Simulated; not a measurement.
# Ti2Se4: results and run times by method

Ti2Se4 has 6 atoms, and is taken here with a charge of +1 and with spin multiplicity 2. A run at the PBE0-D4/def2-TZVP level (282 basis functions) took 43 s, on 4 threads of an Intel Xeon Platinum 8488C (Sapphire Rapids).

Neighbour distances: Se–Se 2.42 Å, Ti–Se 2.37 to 2.78 Å, Ti–Ti 2.39 Å. Single points, run with an electronic-structure code. Settings: def2-TZVP (282 functions); unrestricted; no search from other starts. Each run used 4 threads of an Intel Xeon Platinum 8488C (Sapphire Rapids).

| Method | Energy (hartree) | Wall time | Notes |
| --- | --- | --- | --- |
| PBE-D4 | −11303.30768 | 33 s | started from an earlier run |
| r²SCAN-D4 | −11305.05424 | 41 s | started from an earlier run |
| PBE0-D4 | −11303.58833 | 43 s |  |

No ratio to PBE-D4 is drawn for r²SCAN-D4 or PBE0-D4, because of different settings or a start from an earlier run. ⟨S²⟩ of the unrestricted determinant reaches 1.01, against 0.75 for a pure spin state.

The PBE0-D4 run was launched with `dft run in.yaml --threads 4 --pin off --events-out ev --progress --plain --max-ram 8704MiB`.

Each time is the wall time of a single run on a host shared with other jobs, which makes it rough. The times of the program are those of a development build of December 2026. Results belong to these settings; their convergence is not shown here.
